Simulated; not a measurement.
# How long does HSE06 take for CoB31As32?

The system is a supercell of composition CoB31As32. A run at the HSE06 level (64 atoms, 1×1×1 shifted k mesh) finished in 18 s, on one NVIDIA GB200 GPU and 8 threads of an Arm Neoverse V2. Every run below took under a minute.

Cell: 64 atoms, edges of 9.536 Å, angles of 90°, 13.55 Å³ per atom. Single point with forces, populations and analysis of states, run with an electronic-structure code. Settings: plane waves to 420 eV with PAW; a 1×1×1 shifted k mesh; no spin polarisation; symmetry off. HSE06 took 18 s on one NVIDIA GB200 GPU and 8 threads of an Arm Neoverse V2. Result: largest force 0.450 eV/Å.

At one k point in this cell, the results of HSE06 may be off.

Starting cell: 64 atoms, edges of 9.536 Å, angles of 90°, 13.55 Å³ per atom. Its atoms' positions may differ from those above. Relaxation of the atoms, run with an electronic-structure code. Further output: populations. Settings: plane waves to 420 eV with PAW; a 1×1×1 shifted k mesh; no spin polarisation; symmetry off. PBEsol took 5.3 s on one NVIDIA GB200 GPU and 8 threads of an Arm Neoverse V2. Result: gap 0.63 eV.

The HSE06 run was launched with `dft run in.yaml --threads 8 --pin off --max-ram 118750MiB --runs-dir r --events-out ev --progress --plain --backend cuda --devices 0, --max-vram 170GiB`.

Each time is the wall time of a single run on a host shared with other jobs, which makes it rough. Other jobs may have used the GPU too. The program was a development build of December 2026, and later builds may differ in speed. Gaps lie between the cell's highest filled and lowest empty level on the k mesh. The results hold for the settings shown, and need not be converged.
